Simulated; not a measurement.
# MoH2SO2F2 at 2 levels of theory: results, times and hardware

MoH2SO2F2 has 8 atoms, and is taken here as neutral and with spin multiplicity 1. A run at the r²SCAN-D4/def2-SVP level (115 basis functions) needed 3.3 s, on 2 threads of an Arm Neoverse V1. Every run below took under ten seconds.

Neighbour distances include: Mo–S 2.43 Å, Mo–F 1.77 Å, Mo–O 1.65 to 1.73 Å, S–F 1.66 Å. Single points, run with an electronic-structure code. Each one ran with 2 threads of an Arm Neoverse V1.

| Method | Basis | Energy (hartree) | HOMO–LUMO gap (eV) | Wall time | Notes |
| --- | --- | --- | --- | --- | --- |
| r²SCAN-D4 | def2-SVP (115 functions) | −817.25565 | 1.91 | 3.3 s | no search from other starts; core potential |
| HF | STO-3G (58 functions) | −4674.11788 | – | 0.64 s |  |

No cost ratio is given, since the runs differ in settings.

The r²SCAN-D4/def2-SVP run was launched with `dft run input.yaml --threads 2 --pin off --max-ram 5220MiB --events-out events.jsonl --progress --plain --runs-dir runs`.

Times are wall-clock times, each measured once on a host shared with other jobs, which makes it rough. The times of the program are those of a development build of December 2026. Unless noted, its times include a search for a lower state from other starts. Results belong to these settings; their convergence is not shown here.
